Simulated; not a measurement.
# Zr4 at 3 levels of theory: results, times and hardware

Zr4 has 4 atoms, and is taken here as neutral and with spin multiplicity 3, which need not be its ground state. A run at the PBE0-D4/def2-TZVPD level (160 basis functions) took 55 s, on 4 threads of an Arm Neoverse N1. Every run below took under five minutes.

Neighbour distances: Zr–Zr 2.62 to 2.67 Å. Single points, computed with an electronic-structure code. Settings: def2-TZVPD (160 functions); unrestricted; no search from other starts; core potential. Each run used 4 threads of an Arm Neoverse N1.
- PBE-D4 (started from an earlier run): 26 s; energy −188.05126 hartree
- r²SCAN-D4 (started from an earlier run): 1.7 min; energy −188.02796 hartree
- PBE0-D4: 55 s; energy −187.88576 hartree

No ratio to PBE-D4 is drawn for r²SCAN-D4 or PBE0-D4, because of different settings or a start from an earlier run. ⟨S²⟩ of the unrestricted determinant reaches 2.33, against 2.00 for a pure spin state.

The PBE0-D4 run was launched with `dft run in.yaml --threads 4 --pin off --events-out ev --progress --plain --max-ram 3916MiB`.

Each time is the wall time of a single run on a shared host, where other jobs can slow it. The program was a development build of December 2026, and later builds may differ in speed. Results belong to these settings; their convergence is not shown here.
